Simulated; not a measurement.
# The cost of calculations on AlSiNH3Cl

AlSiNH3Cl (SMILES [SiH2]=[N][AlH][Cl]) has 7 atoms, and is taken here as neutral and with spin multiplicity 1. A run at the r²SCAN-D4/def2-SVP level (83 basis functions) finished in 0.72 s, on 2 threads of an Intel Xeon 6975P-C (Granite Rapids). Every run below took under ten seconds.

Neighbour distances include: Al–Cl 2.03 Å, Si–N 1.62 Å, Al–N 1.78 Å, Si–H 1.46 Å. Single points, computed with an electronic-structure code. Each run used 2 threads of an Intel Xeon 6975P-C (Granite Rapids).

| Method | Basis | Energy (hartree) | HOMO–LUMO gap (eV) | Wall time | Notes |
| --- | --- | --- | --- | --- | --- |
| r²SCAN-D4 | def2-SVP (83 functions) | −1048.27685 | 3.64 | 0.72 s | no search from other starts |
| HF | STO-3G (35 functions) | −1034.72203 | – | 0.10 s |  |

No cost ratio is given, since the runs differ in settings.

The r²SCAN-D4/def2-SVP run was launched with `dft run input.yaml --threads 2 --pin off --max-ram 4350MiB --events-out events.jsonl --progress --plain --runs-dir runs`.

Times are wall-clock times, each measured once on a shared host, where other jobs can slow it. The times of the program are those of a development build of December 2026. Unless noted, its times include a search for a lower state from other starts. Results belong to these settings; their convergence is not shown here.
